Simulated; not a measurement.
# The cost of calculations on CH2O2S

CH2O2S (SMILES O.O=C=S) has 6 atoms, and is taken here as neutral and with spin multiplicity 1. A run at the CCSD(T)/def2-TZVPPD level (202 basis functions) finished in 27 s, on 4 threads of an Arm Neoverse V2. Every run below took under a minute.

Neighbour distances: C–S 1.55 Å, C–O 1.15 Å, O–H 0.96 Å. No bond of normal length joins H2O and COS, which come within 2.47 Å. Single points, computed with an electronic-structure code. Hardware for each run: 4 threads of an Arm Neoverse V2.

| Method | Basis | Energy (hartree) | Correlation energy (hartree) | HOMO–LUMO gap (eV) | Wall time | Notes |
| --- | --- | --- | --- | --- | --- | --- |
| PBE-D4 | def2-TZVPPD (202 functions) | −587.70654 | – | – | 0.90 s |  |
| revPBE-D4 | def2-TZVPPD (202 functions) | −587.96052 | – | – | 0.95 s |  |
| B97M-V | def2-TZVPPD (202 functions) | −587.92443 | – | – | 3.3 s |  |
| r²SCAN-D4 | def2-TZVPPD (202 functions) | −587.95091 | – | – | 1.8 s |  |
| HF | STO-3G (26 functions) | −579.36756 | – | – | 0.05 s |  |
| HSE06-D4 | def2-TZVPPD (202 functions) | −587.71004 | – | – | 1.3 s |  |
| PBE0-D4 | def2-TZVPPD (202 functions) | −587.72587 | – | 7.71 | 1.1 s |  |
| ωB97M-V | def2-TZVPPD (202 functions) | −587.99268 | – | – | 3.7 s |  |
| B2PLYP | def2-TZVPPD (202 functions) | −587.82297 | – | – | 2.2 s | 8 frozen orbitals |
| MP2 | def2-QZVPPD (340 functions) | −587.29514 | −0.87137 | – | 5.0 s | 8 frozen orbitals |
| CCSD(T) | def2-TZVPPD (202 functions) | −587.26515 | −0.85972 | – | 27 s | 8 frozen orbitals |

At the same numerical settings on the same kind of machine, ωB97M-V/def2-TZVPPD took about 1.1 times as long as B97M-V/def2-TZVPPD, B2PLYP/def2-TZVPPD about 0.67 times and CCSD(T)/def2-TZVPPD about 8.1 times. A ratio under one can come from fewer iterations or a quieter host. No ratio to B97M-V/def2-TZVPPD is drawn for MP2/def2-QZVPPD, since the runs differ in settings.

The CCSD(T)/def2-TZVPPD run was launched with `dft run in.yaml --threads 4 --pin off --events-out ev --progress --plain --max-ram 9574MiB`.

Each time is the wall time of a single run on a shared host, where other jobs can slow it. The program was a development build of December 2026, and later builds may differ in speed. Unless noted, its times include a search for a lower state from other starts. Results belong to these settings; their convergence is not shown here.
